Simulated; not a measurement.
# The cost of calculations on C2H11NSi3

C2H11NSi3 (SMILES C[SiH]1N[SiH2]C[SiH2]1) has 17 atoms, and is taken here as neutral and with spin multiplicity 1. A run at the CCSD(T)/def2-SVP level (151 basis functions) finished in 21 s, on 4 threads of an Arm Neoverse V1. Every run below took under a minute.

Neighbour distances include: Si–Si 2.36 Å, Si–N 1.75 to 1.76 Å, Si–C 1.88 to 1.90 Å, Si–H 1.50 Å. Single points, run with an electronic-structure code. Hardware for each run: 4 threads of an Arm Neoverse V1.

| Method | Basis | Energy (hartree) | Correlation energy (hartree) | Wall time | Notes |
| --- | --- | --- | --- | --- | --- |
| MP2 | def2-TZVPP (373 functions) | −1004.48418 | −0.92811 | 9.9 s | 18 frozen orbitals |
| CCSD(T) | def2-SVP (151 functions) | −1003.94356 | −0.85343 | 21 s | 18 frozen orbitals |

No ratio is drawn from the two times, since the runs differ in settings.

Another geometry was used too. Neighbour distances include: Si–Si 2.31 Å, Si–N 1.73 to 1.75 Å, Si–C 1.90 to 1.91 Å, Si–H 1.47 to 1.48 Å. Single point, computed with an electronic-structure code. Settings: def2-SVP (151 functions); no search from other starts. r²SCAN-D4 took 2.3 s on 4 threads of an Arm Neoverse V1. Result: energy −1005.59808 hartree.

The CCSD(T)/def2-SVP run was launched with `dft run input.yaml --threads 4 --pin off --max-ram 7830MiB --events-out events.jsonl --progress --plain --runs-dir runs`.

Times are wall-clock times, each measured once on a host shared with other jobs, which makes it rough. The times of the program are those of a development build of December 2026. Unless noted, its times include a search for a lower state from other starts. The results hold for the settings shown, and need not be converged.
